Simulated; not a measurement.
The cost of calculations on B2SiH4S

B2SiH4S (SMILES S[SiH]1BB1) has 8 atoms, and is taken here as neutral and with spin multiplicity 1. A geometry optimisation at the PBE0/cc-pVDZ level (84 basis functions) needed 53 s, on 1 thread of an Arm Neoverse V2. Every run below took under a minute.

Neighbour distances at the start include: Si–S 2.10 Å, B–Si 1.84 to 1.86 Å, B–B 1.71 Å, S–H 1.42 Å. Geometry optimisations, computed with an electronic-structure code.

Method  Basis                    Energy (hartree)  Dipole (D)  Wall time  Hardware
PBE-D4  def2-SVP (84 functions)  −739.08295        2.92        22 s       2 threads, Arm Neoverse V1
PBE0    cc-pVDZ (84 functions)   −739.40545        2.93        53 s       1 thread, Arm Neoverse V2

No cost ratio is given, since the runs differ in hardware and settings.

The PBE0/cc-pVDZ run was launched with:
    dft run input.yaml --threads 1 --pin off --max-ram 2048MiB --backend cpu --events-out ev --progress --plain --runs-dir out

Times are wall-clock times, each measured once on a shared host, where other jobs can slow it. The program was a development build of December 2026, and later builds may differ in speed. Unless noted, its times include a search for a lower state from other starts. Results belong to these settings; their convergence is not shown here.
